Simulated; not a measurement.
# Timings for C2H10AlN: PBE, CCSD(T) and more

C2H10AlN has 14 atoms, and is taken here as neutral and with spin multiplicity 1. A run at the CCSD(T)/def2-TZVPP level (275 basis functions) finished in 2.8 min, on 4 threads of an Arm Neoverse V1. Every run below took under five minutes.

Neighbour distances include: Al–N 1.78 Å, Al–C 1.95 Å, N–H 1.01 Å, C–H 1.09 to 1.10 Å. No bond of normal length joins C2H8AlN and H2, which come within 2.70 Å. The geometry need not be a minimum. Single points, computed with an electronic-structure code. Hardware for each run: 4 threads of an Arm Neoverse V1.

| Method | Basis | Energy (hartree) | Correlation energy (hartree) | HOMO–LUMO gap (eV) | Wall time | Notes |
| --- | --- | --- | --- | --- | --- | --- |
| BLYP-D4 | def2-TZVPP (275 functions) | −379.44732 | – | – | 2.0 s |  |
| PBE-D4 | def2-TZVPP (275 functions) | −379.17744 | – | – | 2.0 s |  |
| B97M-V | def2-TZVPP (275 functions) | −379.43914 | – | – | 9.5 s |  |
| r²SCAN-D4 | def2-TZVPP (275 functions) | −379.39444 | – | – | 4.0 s |  |
| HF | STO-3G (34 functions) | −373.41335 | – | – | 0.15 s |  |
| B3LYP-D4 | def2-TZVPP (275 functions) | −379.55672 | – | – | 2.6 s |  |
| PBE0-D4 | def2-TZVPP (275 functions) | −379.22345 | – | 7.59 | 2.9 s |  |
| ωB97M-V | def2-TZVPP (275 functions) | −379.39901 | – | – | 8.5 s |  |
| PBE-QIDH | def2-TZVPP (275 functions) | −379.11411 | – | – | 5.5 s | 8 frozen orbitals |
| MP2 | def2-QZVPP (541 functions) | −378.76466 | −0.73849 | – | 28 s | 8 frozen orbitals |
| RPA@PBE | def2-TZVPP (275 functions) | −379.16589 | −1.19556 | – | 6.5 s | 8 frozen orbitals |
| CCSD(T) | def2-TZVPP (275 functions) | −378.78090 | −0.76956 | – | 2.8 min | 8 frozen orbitals |

On like hardware and at like settings, PBE-QIDH/def2-TZVPP took about 2.7 times as long as PBE-D4/def2-TZVPP, RPA@PBE/def2-TZVPP about 3.2 times and CCSD(T)/def2-TZVPP about 83 times. No ratio to PBE-D4/def2-TZVPP is drawn for MP2/def2-QZVPP, since the runs differ in settings.

The CCSD(T)/def2-TZVPP run was launched with `dft run in.yaml --threads 4 --pin off --events-out ev --progress --plain --max-ram 9574MiB`.

Each time is the wall time of a single run on a shared host, where other jobs can slow it. The times of the program are those of a development build of December 2026. Unless noted, its times include a search for a lower state from other starts. The results hold for the settings shown, and need not be converged.
